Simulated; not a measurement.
# The cost of calculations on CH8B2OSi

CH8B2OSi (SMILES OBCB[SiH3]) has 13 atoms, and is taken here as neutral and with spin multiplicity 1. A run at the CCSD(T)/def2-TZVPP level (278 basis functions) finished in 3.2 min, on 4 threads of an Arm Neoverse V1.

Neighbour distances include: B–Si 2.02 Å, B–O 1.35 Å, B–C 1.54 to 1.57 Å, Si–H 1.49 Å. Single points, computed with an electronic-structure code. Each run used 4 threads of an Arm Neoverse V1.

| Method | Basis | Energy (hartree) | Correlation energy (hartree) | HOMO–LUMO gap (eV) | Dipole (D) | Wall time | Notes |
| --- | --- | --- | --- | --- | --- | --- | --- |
| LDA | def2-TZVPP (278 functions) | −454.73866 | – | 3.53 | – | 1.4 s |  |
| BLYP-D4 | def2-TZVPP (278 functions) | −457.37599 | – | 3.78 | – | 2.3 s |  |
| B97M-V | def2-TZVPP (278 functions) | −457.36211 | – | 4.25 | – | 11 s |  |
| r²SCAN-D4 | def2-TZVPP (278 functions) | −457.30706 | – | 4.22 | 2.19 | 5.5 s | also forces |
| CAM-B3LYP-D4 | def2-TZVPP (278 functions) | −457.36250 | – | 8.36 | – | 3.8 s |  |
| HSE06-D4 | def2-TZVPP (278 functions) | −457.09256 | – | 5.07 | – | 3.5 s |  |
| PBE0-D4 | def2-TZVPP (278 functions) | −457.10996 | – | 5.85 | – | 3.2 s |  |
| PBE-QIDH | def2-TZVPP (278 functions) | −456.99356 | – | – | – | 6.5 s | 9 frozen orbitals |
| MP2 | def2-QZVPP (538 functions) | −456.60735 | −0.79284 | – | – | 27 s | 9 frozen orbitals |
| RPA@PBE | def2-TZVPP (278 functions) | −457.03747 | −1.29814 | – | – | 6.5 s | 9 frozen orbitals |
| CCSD(T) | def2-TZVPP (278 functions) | −456.62617 | −0.82853 | – | – | 3.2 min | 9 frozen orbitals |

On like hardware and at like settings, PBE-QIDH/def2-TZVPP took about 4.8 times as long as LDA/def2-TZVPP, RPA@PBE/def2-TZVPP about 4.8 times and CCSD(T)/def2-TZVPP about 140 times. No ratio to LDA/def2-TZVPP is drawn for r²SCAN-D4/def2-TZVPP or MP2/def2-QZVPP, since the runs differ in settings.

The CCSD(T)/def2-TZVPP run was launched with `dft run in.yaml --threads 4 --pin off --events-out ev --progress --plain --max-ram 10444MiB`.

Each time is the wall time of a single run on a shared host, where other jobs can slow it. The program was a development build of December 2026, and later builds may differ in speed. Unless noted, its times include a search for a lower state from other starts. The results hold for the settings shown, and need not be converged.
